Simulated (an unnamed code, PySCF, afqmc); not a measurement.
# What PBE and CCSDT(Q) cost for CH3B

CH3B has 5 atoms, and is taken here as neutral and with spin multiplicity 3, which need not be its ground state. A run at the CCSDT(Q)/cc-pVTZ level (102 basis functions) needed 16 s in the unnamed code, on one NVIDIA H100 GPU and 2 threads of an AMD EPYC 7R13 (Zen 3).

Neighbour distances: B–C 1.37 Å, C–H 1.09 Å, B–H 1.18 Å. Single points, run with the unnamed code. Settings: unrestricted.

| Method | Basis | Energy (hartree) | Correlation energy (hartree) | Dipole (D) | Wall time | Hardware | Notes |
| --- | --- | --- | --- | --- | --- | --- | --- |
| PBE | cc-pVTZ (102 functions) | −64.49867 | – | – | 1.9 s | 1 × NVIDIA H100 + 2 threads, AMD EPYC 7R13 (Zen 3) |  |
| r²SCAN | cc-pVTZ (102 functions) | −64.56382 | – | 1.35 | 3.8 s | 1 × NVIDIA H100 + 2 threads, AMD EPYC 7R13 (Zen 3) | also forces |
| HF | cc-pVTZ (102 functions) | −64.17533 | – | – | 0.58 s | 1 thread, AMD EPYC 7R13 (Zen 3) |  |
| B3LYP | cc-pVTZ (102 functions) | −64.61439 | – | – | 4.0 s | 1 × NVIDIA H100 + 2 threads, AMD EPYC 7R13 (Zen 3) |  |
| r²SCAN0 | cc-pVTZ (102 functions) | −64.56117 | – | – | 3.8 s | 1 × NVIDIA H100 + 2 threads, AMD EPYC 7R13 (Zen 3) |  |
| ωB97M-V | cc-pVTZ (102 functions) | −64.55951 | – | 1.39 | 6.0 s | 1 × NVIDIA H100 + 2 threads, AMD EPYC 7R13 (Zen 3) | also forces |
| B2PLYP | cc-pVTZ (102 functions) | −64.53457 | – | – | 3.9 s | 1 × NVIDIA H100 + 2 threads, AMD EPYC 7R13 (Zen 3) | 2 frozen orbitals |
| RPA@PBE | cc-pVTZ (102 functions) | −64.59068 | −0.42993 | – | 3.5 s | 1 × NVIDIA H100 + 2 threads, AMD EPYC 7R13 (Zen 3) | 2 frozen orbitals |
| CCSD(T) | cc-pVTZ (102 functions) | −64.43558 | −0.26025 | – | 4.5 s | 1 × NVIDIA H100 + 2 threads, AMD EPYC 7R13 (Zen 3) | 2 frozen orbitals; also forces |
| CCSD(T) | def2-QZVPP (204 functions) | −64.45334 | −0.27297 | – | 19 s | 4 threads, Arm Neoverse V2 | 2 frozen orbitals |
| CCSDT(Q) | cc-pVTZ (102 functions) | −64.43670 | −0.26137 | – | 16 s | 1 × NVIDIA H100 + 2 threads, AMD EPYC 7R13 (Zen 3) | 2 frozen orbitals |

No ratio to PBE/cc-pVTZ is drawn for the higher levels, because of different hardware or settings or searches for a lower state. CCSDT(Q)/cc-pVTZ lies 1.12 millihartree below CCSD(T)/cc-pVTZ.

Another geometry was used too. Neighbour distances: B–C 1.46 Å, C–H 1.10 Å, B–H 1.19 Å. Single points, computed with PySCF 2.14.0 (with in-house routines). Settings: unrestricted. Each one ran with 1 thread of an Intel Xeon 6975P-C (Granite Rapids).

| Method | Basis | Energy (hartree) | Correlation energy (hartree) | Dipole (D) | Notes |
| --- | --- | --- | --- | --- | --- |
| HF | jun-cc-pV(T+d)Z (120 functions) | −64.18580 | – | 1.14 | density fitting |
| PBE0-D3(BJ) | ma-def2-TZVP (88 functions) | −64.52756 | – | 1.30 | density fitting |
| MP2 | jun-cc-pV(T+d)Z (120 functions) | −64.40876 | −0.22294 | – | 2 frozen orbitals |
| CCSD(T) | jun-cc-pV(T+d)Z (120 functions) | −64.44735 | −0.26153 | – | 2 frozen orbitals |

No ratio to HF/jun-cc-pV(T+d)Z is drawn for PBE0-D3(BJ)/ma-def2-TZVP, MP2/jun-cc-pV(T+d)Z or CCSD(T)/jun-cc-pV(T+d)Z, since the runs differ in settings. MP2/jun-cc-pV(T+d)Z gives 85 % of the correlation energy of CCSD(T)/jun-cc-pV(T+d)Z.

Another geometry was used too. Neighbour distances: B–C 1.51 Å, C–H 1.09 Å, B–H 1.19 Å. The geometry need not be a minimum. Single point, run with afqmc (an in-house AFQMC program). Settings: cc-pVDZ (43 functions); unrestricted; 10 correlated electrons; integrals made beforehand. AFQMC/HF (phaseless, with the HF trial state; statistical error 1.63 millihartree) result: energy −64.40119 hartree.

Neighbour distances: B–C 1.51 Å, C–H 1.09 Å, B–H 1.19 Å. The geometry need not be a minimum. Single points, computed with the unnamed code. Settings: cc-pVDZ (43 functions). Hardware for each run: 1 thread of an Arm Neoverse V2.

| Method | Energy (hartree) | Wall time | Notes |
| --- | --- | --- | --- |
| PBE | −64.50305 | 0.69 s | unrestricted |
| SC-NEVPT2(4,4) | −64.36751 | 0.63 s | frozen core; restricted open-shell |

No ratio is drawn from the two times, since the runs differ in settings.

The CCSDT(Q)/cc-pVTZ run was launched with `dft run in.yaml --threads 2 --pin off --events-out ev --progress --plain --max-ram 16896MiB --backend cuda --devices 0, --max-vram 18GiB`.

Times are wall-clock times, each measured once on a shared host, where other jobs can slow it. Other jobs may have used the GPU too. The unnamed code was a development build of December 2026, and later builds may differ in speed. Unless noted, its times include a search for a lower state from other starts. The results hold for the settings shown, and need not be converged.
